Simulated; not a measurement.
# Timings for BSiH5S3: LDA, CCSD(T) and more

BSiH5S3 (SMILES [SiH3]B(S)SS) has 10 atoms, and is taken here as neutral and with spin multiplicity 1. A run at the CCSD(T)/def2-TZVPP level (269 basis functions) finished in 90 s, on 4 threads of an Intel Xeon Platinum 8488C (Sapphire Rapids). Every run below took under five minutes.

Neighbour distances include: S–S 2.06 Å, B–S 1.79 to 1.80 Å, B–Si 2.01 Å, S–H 1.34 to 1.35 Å. Single points, run with an electronic-structure code. Each one ran with 4 threads of an Intel Xeon Platinum 8488C (Sapphire Rapids).

| Method | Basis | Energy (hartree) | Correlation energy (hartree) | HOMO–LUMO gap (eV) | Dipole (D) | Wall time | Notes |
| --- | --- | --- | --- | --- | --- | --- | --- |
| LDA | def2-TZVPP (269 functions) | −1506.45110 | – | 3.76 | – | 1.4 s |  |
| BLYP-D4 | def2-TZVPP (269 functions) | −1512.02421 | – | 3.85 | – | 2.0 s |  |
| B97M-V | def2-TZVPP (269 functions) | −1511.66604 | – | 4.36 | – | 6.5 s |  |
| r²SCAN-D4 | def2-TZVPP (269 functions) | −1511.90798 | – | 4.24 | 1.06 | 4.0 s | also forces |
| HSE06-D4 | def2-TZVPP (269 functions) | −1511.43400 | – | 5.09 | – | 3.6 s |  |
| PBE0-D4 | def2-TZVPP (269 functions) | −1511.46530 | – | 5.86 | – | 3.4 s |  |
| ωB97X-V | def2-TZVPP (269 functions) | −1511.79660 | – | 10.27 | – | 7.0 s |  |
| PBE-QIDH | def2-TZVPP (269 functions) | −1511.10596 | – | – | – | 5.5 s | 21 frozen orbitals |
| MP2 | def2-QZVPP (487 functions) | −1510.08329 | −0.81991 | – | – | 19 s | 21 frozen orbitals |
| RPA@PBE | def2-TZVPP (269 functions) | −1510.48452 | −1.33722 | – | – | 3.9 s | 21 frozen orbitals |
| CCSD(T) | def2-TZVPP (269 functions) | −1510.09045 | −0.87036 | – | – | 90 s | 21 frozen orbitals |

At the same numerical settings on the same kind of machine, PBE-QIDH/def2-TZVPP took about 4.1 times as long as LDA/def2-TZVPP, RPA@PBE/def2-TZVPP about 2.9 times and CCSD(T)/def2-TZVPP about 66 times. No ratio to LDA/def2-TZVPP is drawn for r²SCAN-D4/def2-TZVPP or MP2/def2-QZVPP, since the runs differ in settings.

The CCSD(T)/def2-TZVPP run was launched with `dft run in.yaml --threads 4 --pin off --events-out ev --progress --plain --max-ram 10444MiB`.

Each time is the wall time of a single run on a shared host, where other jobs can slow it. The program was a development build of December 2026, and later builds may differ in speed. Unless noted, its times include a search for a lower state from other starts. The results hold for the settings shown, and need not be converged.
